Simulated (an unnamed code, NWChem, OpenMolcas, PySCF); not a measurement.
# The cost of calculations on CH5FOSn

CH5FOSn (SMILES C[O][SnH2][F]) has 9 atoms, and is taken here as neutral and with spin multiplicity 1. A run at the CCSD(T)/def2-SVP level (93 basis functions) took 46 s in the unnamed code, on 1 thread of an Arm Neoverse V2.

Neighbour distances include: Sn–F 1.92 Å, Sn–O 1.95 Å, C–O 1.41 Å, Sn–H 1.69 to 1.70 Å. Single points, run with the unnamed code. Settings: def2-SVP (93 functions); core potential. Each run used 1 thread of an Arm Neoverse V2.

| Method | Energy (hartree) | Correlation energy (hartree) | HOMO–LUMO gap (eV) | Wall time | Notes |
| --- | --- | --- | --- | --- | --- |
| BLYP | −430.20102 | – | 4.96 | 7.5 s |  |
| PBE | −430.06921 | – | 5.04 | 7.5 s |  |
| r²SCAN | −430.28246 | – | 5.69 | 14 s |  |
| HF | −428.26016 | – | 14.94 | 3.6 s |  |
| B3LYP | −430.38359 | – | 7.07 | 9.0 s |  |
| PBE0 | −430.08773 | – | 7.68 | 9.0 s |  |
| ωB97M-V | −430.17747 | – | 11.97 | 89 s |  |
| B2PLYP | −429.84534 | – | – | 13 s | 7 frozen orbitals |
| MP2 | −428.89235 | −0.63220 | – | 4.2 s | 7 frozen orbitals |
| RPA@PBE | −429.21390 | −1.01024 | – | 16 s | 7 frozen orbitals |
| CCSD(T) | −428.94188 | −0.68173 | – | 46 s | 7 frozen orbitals |

On like hardware and at like settings, ωB97M-V took about 12 times as long as PBE, MP2 about 0.56 times and RPA@PBE about 2.1 times. A ratio under one can come from fewer iterations or a quieter host. No ratio to PBE is drawn for B2PLYP or CCSD(T), since the runs differ in settings. MP2 gives 93 % of the correlation energy of CCSD(T).

The geometry is the same as above. Single points, run with PySCF 2.14.0. Settings: def2-SVP (93 functions); core potential.

| Method | Energy (hartree) | Correlation energy (hartree) | HOMO–LUMO gap (eV) | Dipole (D) | Notes |
| --- | --- | --- | --- | --- | --- |
| PBE | −430.06921 | – | 5.04 | 2.10 |  |
| r²SCAN | −430.28245 | – | 5.69 | 2.26 |  |
| HF | −428.26016 | – | 14.94 | 2.73 | also forces |
| PBE0 | −430.08773 | – | 7.68 | 2.34 |  |
| B2PLYP | −429.84534 | – | – | – | 7 frozen orbitals |
| CCSD(T) | −428.94188 | −0.68173 | – | – | 7 frozen orbitals |

The geometry is the same as above. Single points, run with OpenMolcas 26.06. Settings: def2-SVP (93 functions); core potential. Hardware for each run: 1 thread of an Intel Xeon Platinum 8259CL (Cascade Lake).

| Method | Energy (hartree) | Correlation energy (hartree) | HOMO–LUMO gap (eV) | Dipole (D) | Notes |
| --- | --- | --- | --- | --- | --- |
| PBE | −430.06921 | – | 5.04 | 2.10 | also forces |
| r²SCAN | −430.28240 | – | 5.69 | 2.26 | also forces |
| HF | −428.26016 | – | 14.94 | 2.73 | also forces |
| B3LYP | −430.38359 | – | 7.07 | 2.28 | also forces |
| B2PLYP | −429.84534 | – | – | – | 7 frozen orbitals |
| MP2 | −428.89235 | −0.63220 | – | – | 7 frozen orbitals |

The geometry is the same as above. Single points, run with NWChem 7.3.0. Settings: def2-SVP (93 functions); core potential. Hardware for each run: 1 thread of an Intel Xeon at 2.3 GHz.

| Method | Energy (hartree) | Correlation energy (hartree) | HOMO–LUMO gap (eV) | Dipole (D) | Notes |
| --- | --- | --- | --- | --- | --- |
| PBE | −430.06921 | – | 5.04 | 2.10 | also forces |
| HF | −428.26016 | – | 14.94 | 2.73 | also forces |
| B3LYP | −430.38360 | – | 7.07 | 2.28 | also forces |
| MP2 | −428.89235 | −0.63220 | – | – | 7 frozen orbitals; also forces |
| CCSD(T) | −428.94188 | −0.68173 | – | – | 7 frozen orbitals |

On like hardware and at like settings, B3LYP took about as long as PBE. No ratio to PBE is drawn for MP2 or CCSD(T), since the runs differ in settings. MP2 gives 93 % of the correlation energy of CCSD(T).

The CCSD(T) (unnamed code) run was launched with `dft run input.yaml --threads 1 --pin off --max-ram 3480MiB --events-out events.jsonl --progress --plain --runs-dir runs`.

Each time is the wall time of a single run on a host shared with other jobs, which makes it rough. The times of the unnamed code are those of a development build of December 2026. Unless noted, its times include a search for a lower state from other starts. The results hold for the settings shown, and need not be converged.
